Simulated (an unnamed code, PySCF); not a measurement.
The cost of calculations on C3H9BO

C3H9BO (SMILES BOC(C)C) has 14 atoms, and is taken here as neutral and with spin multiplicity 1. An NMR calculation at the B3LYP/pcSseg-1 level (130 basis functions) finished in 13 s in PySCF, on 1 thread of an Arm Neoverse N1.

Neighbour distances include: C–O 1.43 Å, B–O 1.34 Å, C–C 1.52 Å, C–H 1.10 to 1.11 Å. NMR calculations, computed with PySCF 2.14.0 (with in-house routines). Settings: pcSseg-1 (130 functions); density fitting.

Method  Mean C shielding (ppm)  Mean H shielding (ppm)  HOMO–LUMO gap (eV)  Wall time  Hardware
OPBE    141.5                   28.74                   5.90                21 s       1 thread, Arm Neoverse N1
PBE     133.8                   28.70                   5.76                22 s       1 thread, Arm Neoverse N1
B3LYP   133.5                   28.95                   7.81                13 s       1 thread, Arm Neoverse N1
PBE0    139.8                   28.82                   8.26                11 s       1 thread, Arm Neoverse V1

At the same numerical settings on the same kind of machine, B3LYP took about 0.61 times as long as PBE. A ratio under one can come from fewer iterations or a quieter host. No ratio to PBE is drawn for PBE0, since the runs differ in hardware.

Another geometry was used too. Neighbour distances include: C–O 1.42 Å, B–O 1.32 Å, C–C 1.53 Å, C–H 1.09 to 1.10 Å. Single point, computed with the unnamed code. Settings: def2-SVP (115 functions); no search from other starts. r²SCAN-D4 result: energy −219.54013 hartree.

The r²SCAN-D4/def2-SVP run was launched with:
    dft run input.yaml --threads 2 --pin off --max-ram 4350MiB --events-out events.jsonl --progress --plain --runs-dir runs

Times are wall-clock times, each measured once on a shared host, where other jobs can slow it. Results belong to these settings; their convergence is not shown here.
